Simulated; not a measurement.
# How long does r²SCAN take for AlSi2H2F?

AlSi2H2F has 6 atoms, and is taken here as neutral and with spin multiplicity 1. A run at the r²SCAN-D4/def2-SVP level (78 basis functions) needed 5.7 s, on 1 thread of an AMD EPYC (Zen 3). Every run below took under ten seconds.

Neighbour distances: Si–Si 2.25 Å, Al–Si 2.61 Å, Al–F 1.68 Å, Al–H 1.56 Å. Single points, computed with an electronic-structure code. Hardware for each run: 1 thread of an AMD EPYC (Zen 3).
- r²SCAN-D4 (def2-SVP, 78 functions; no search from other starts): 5.7 s; energy −921.90602 hartree
- HF (STO-3G, 34 functions): 0.66 s; energy −909.23991 hartree

No cost ratio is given, since the runs differ in settings.

The r²SCAN-D4/def2-SVP run was launched with `dft run input.yaml --threads 1 --pin off --max-ram 2610MiB --events-out events.jsonl --progress --plain --runs-dir runs`.

Times are wall-clock times, each measured once on a host shared with other jobs, which makes it rough. The times of the program are those of a development build of December 2026. Unless noted, its times include a search for a lower state from other starts. The results hold for the settings shown, and need not be converged.
